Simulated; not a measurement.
Timings for C2H8Mg2: PBE, PBE0 and more

C2H8Mg2 has 12 atoms, and is taken here as neutral and with spin multiplicity 3, which need not be its ground state. A run at the PBE0-D4/def2-TZVP level (174 basis functions) needed 10 s, on 4 threads of an Arm Neoverse V2. Every run below took under a minute.

Neighbour distances: Mg–Mg 2.80 Å, Mg–C 2.09 Å, Mg–H 1.88 Å, C–H 1.10 to 1.11 Å. Single points, run with an electronic-structure code. Settings: def2-TZVP (174 functions); unrestricted; no search from other starts. Each one ran with 4 threads of an Arm Neoverse V2.

Method     Energy (hartree)  Wall time  Notes
PBE-D4     −480.68327        7.5 s      started from an earlier run
r²SCAN-D4  −480.94583        16 s       started from an earlier run
PBE0-D4    −480.72341        10 s

No ratio to PBE-D4 is drawn for r²SCAN-D4 or PBE0-D4, because of different settings or a start from an earlier run.

The PBE0-D4 run was launched with:
    dft run in.yaml --threads 4 --pin off --events-out ev --progress --plain --max-ram 3916MiB

Each time is the wall time of a single run on a shared host, where other jobs can slow it. The times of the program are those of a development build of December 2026. The results hold for the settings shown, and need not be converged.
